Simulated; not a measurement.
The cost of calculations on C3H7BS

C3H7BS (SMILES CB(C)C=S) has 12 atoms, and is taken here as neutral and with spin multiplicity 1. A run at the CCSD(T)/def2-TZVPP level (264 basis functions) took 2.8 min, on 4 threads of an Arm Neoverse V1.

Neighbour distances: C–S 1.62 Å, B–C 1.55 to 1.57 Å, C–H 1.09 to 1.10 Å. Single points, run with an electronic-structure code. Hardware for each run: 4 threads of an Arm Neoverse V1.

Method     Basis                       Energy (hartree)  Correlation energy (hartree)  HOMO–LUMO gap (eV)  Dipole (D)  Wall time  Notes
PBE-D4     def2-TZVPP (264 functions)  −541.25173        –                             1.98                2.07        2.8 s      also forces
r²SCAN-D4  def2-TZVPP (264 functions)  −541.50712        –                             2.28                2.26        4.9 s      also forces
B3LYP-D4   def2-TZVPP (264 functions)  −541.67013        –                             3.69                2.15        4.9 s      also forces
PBE0-D4    def2-TZVPP (264 functions)  −541.30704        –                             4.10                –           3.1 s
ωB97X-V    def2-TZVPP (264 functions)  −541.52182        –                             8.67                –           8.5 s
B2PLYP     def2-TZVPP (264 functions)  −541.35787        –                             –                   –           6.5 s      9 frozen orbitals
MP2        def2-QZVPP (508 functions)  −540.79535        −0.83222                      –                   –           29 s       9 frozen orbitals
CCSD(T)    def2-TZVPP (264 functions)  −540.81712        −0.87171                      –                   –           2.8 min    9 frozen orbitals

On like hardware and at like settings, r²SCAN-D4/def2-TZVPP took about 1.8 times as long as PBE-D4/def2-TZVPP, and B3LYP-D4/def2-TZVPP about 1.8 times. No ratio to PBE-D4/def2-TZVPP is drawn for the other higher levels, since the runs differ in settings.

The CCSD(T)/def2-TZVPP run was launched with:
    dft run in.yaml --threads 4 --pin off --events-out ev --progress --plain --max-ram 10444MiB

Each time is the wall time of a single run on a host shared with other jobs, which makes it rough. The times of the program are those of a development build of December 2026. Unless noted, its times include a search for a lower state from other starts. The results hold for the settings shown, and need not be converged.
